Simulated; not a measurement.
Timings for C5H6FNO: r²SCAN, CCSD(T) and more

C5H6FNO (SMILES O=CN1CC=C(F)C1) has 14 atoms, and is taken here as neutral and with spin multiplicity 1. A run at the CCSD(T)/def2-SVP level (142 basis functions) finished in 34 s, on 4 threads of an Arm Neoverse V1.

Neighbour distances include: C–F 1.33 Å, C–O 1.22 Å, C–N 1.36 to 1.47 Å, C–C 1.34 to 1.50 Å. Single points, run with an electronic-structure code. Each run used 4 threads of an Arm Neoverse V1.

Method   Basis                       Energy (hartree)  Correlation energy (hartree)  Wall time  Notes
MP2      def2-TZVPP (332 functions)  −423.20007        −1.47752                      9.0 s      8 frozen orbitals
CCSD(T)  def2-SVP (142 functions)    −422.50733        −1.27430                      34 s       8 frozen orbitals

No cost ratio is given, since the runs differ in settings.

Another geometry was used too. Neighbour distances include: C–F 1.34 Å, C–O 1.21 Å, C–N 1.34 to 1.46 Å, C–C 1.32 to 1.50 Å. Single point, computed with an electronic-structure code. Settings: def2-SVP (142 functions); no search from other starts. r²SCAN-D4 took 1.8 s on 4 threads of an Arm Neoverse V1. Result: energy −423.39925 hartree.

The CCSD(T)/def2-SVP run was launched with:
    dft run input.yaml --threads 4 --pin off --max-ram 7830MiB --events-out events.jsonl --progress --plain --runs-dir runs

Each time is the wall time of a single run on a host shared with other jobs, which makes it rough. The times of the program are those of a development build of December 2026. Unless noted, its times include a search for a lower state from other starts. Results belong to these settings; their convergence is not shown here.
